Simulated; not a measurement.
# How long does RPA@PBE take for Ti3?

Ti3 has 3 atoms, and is taken here with a charge of +1 and with spin multiplicity 6, which need not be its ground state. A run at the RPA@PBE/def2-TZVP level (135 basis functions) finished in 7.5 s, on 4 threads of an Intel Xeon at 2.5 GHz, building on an earlier run.

Neighbour distances: Ti–Ti 2.32 to 2.33 Å. Single points, computed with an electronic-structure code. Settings: def2-TZVP (135 functions); unrestricted; no search from other starts; started from an earlier run. Each run used 4 threads of an Intel Xeon at 2.5 GHz.

| Method | Energy (hartree) | Correlation energy (hartree) | Wall time | Notes |
| --- | --- | --- | --- | --- |
| LDA | −2541.92847 | – | 2.8 s |  |
| PBE-D4 | −2547.36468 | – | 4.9 s |  |
| B97M-V | −2547.33305 | – | 60 s |  |
| r²SCAN-D4 | −2547.89439 | – | 34 s |  |
| HSE06-D4 | −2547.32449 | – | 12 s |  |
| PBE0-D4 | −2547.34629 | – | 14 s |  |
| PBE-QIDH | −2546.87802 | – | 1.7 min | 15 frozen orbitals |
| RPA@PBE | −2546.27998 | −1.75565 | 7.5 s | 15 frozen orbitals |

No ratio to PBE-D4 is drawn for the higher levels, because of a start from an earlier run. ⟨S²⟩ of the unrestricted determinant reaches 10.08, against 8.75 for a pure spin state.

The RPA@PBE run was launched with `dft run in.yaml --threads 4 --pin off --events-out ev --progress --plain --max-ram 3916MiB`.

Times are wall-clock times, each measured once on a host shared with other jobs, which makes it rough. The times of the program are those of a development build of December 2026. The results hold for the settings shown, and need not be converged.
